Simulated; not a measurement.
# How long does RPA@PBE take for MnO2?

MnO2 has 3 atoms, and is taken here as neutral and with spin multiplicity 4, which need not be its ground state. A run at the RPA@PBE/def2-TZVP level (107 basis functions) finished in 1.6 s, on 4 threads of an Arm Neoverse V1, building on an earlier run. Every run below took under a minute.

Neighbour distances: Mn–O 1.59 Å. Single points, run with an electronic-structure code. Settings: def2-TZVP (107 functions); unrestricted; no search from other starts; started from an earlier run. Each one ran with 4 threads of an Arm Neoverse V1.

| Method | Energy (hartree) | Correlation energy (hartree) | Wall time | Notes |
| --- | --- | --- | --- | --- |
| PBE-D4 | −1301.14278 | – | 1.1 s |  |
| revPBE-D4 | −1301.38324 | – | 1.1 s |  |
| r²SCAN-D4 | −1301.41109 | – | 2.6 s |  |
| HF | −1299.49408 | – | 3.3 s |  |
| B3LYP-D4 | −1301.50053 | – | 1.6 s |  |
| CAM-B3LYP-D4 | −1301.46931 | – | 3.5 s |  |
| ωB97X-V | −1301.24666 | – | 11 s |  |
| MP2 | −1300.29525 | −0.80116 | 1.6 s | 7 frozen orbitals |
| RPA@PBE | −1300.77404 | −1.54024 | 1.6 s | 7 frozen orbitals |

No ratio to PBE-D4 is drawn for the higher levels, because of a start from an earlier run. ⟨S²⟩ of the unrestricted determinant reaches 5.45, against 3.75 for a pure spin state.

The RPA@PBE run was launched with `dft run in.yaml --threads 4 --pin off --events-out ev --progress --plain --max-ram 3916MiB`.

Each time is the wall time of a single run on a shared host, where other jobs can slow it. The program was a development build of December 2026, and later builds may differ in speed. Results belong to these settings; their convergence is not shown here.
